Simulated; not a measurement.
# How long does PBE0 take for AlH4OBr?

AlH4OBr has 7 atoms, and is taken here as neutral and with spin multiplicity 1. A geometry optimisation at the PBE0-D4/def2-SVP level (84 basis functions) finished in 16 s, on 2 threads of an Arm Neoverse V1. Every run below took under a minute.

Neighbour distances at the start: Al–Br 2.38 Å, Al–H 1.57 to 1.58 Å, O–H 0.97 to 0.98 Å. No bond of normal length joins AlH2Br and H2O, which come within 2.75 Å. Geometry optimisation, computed with an electronic-structure code. Settings: def2-SVP (84 functions). PBE0-D4 took 16 s on 2 threads of an Arm Neoverse V1. Result: energy −2893.35406 hartree, dipole 4.67 D.

Neighbour distances at the start: Al–Br 2.38 Å, Al–H 1.58 Å, O–H 0.97 to 0.99 Å. No bond of normal length joins AlH2Br and H2O, which come within 2.75 Å. Geometry optimisation, computed with an electronic-structure code. Settings: def2-SVP (84 functions). r²SCAN-D4 took 23 s on 2 threads of an Arm Neoverse V2. Result: energy −2893.77401 hartree, dipole 4.76 D.

The PBE0-D4 run was launched with `dft run input.yaml --threads 2 --pin off --max-ram 3072MiB --backend cpu --events-out ev --progress --plain --runs-dir out`.

Each time is the wall time of a single run on a shared host, where other jobs can slow it. The times of the program are those of a development build of December 2026. Unless noted, its times include a search for a lower state from other starts. Results belong to these settings; their convergence is not shown here.
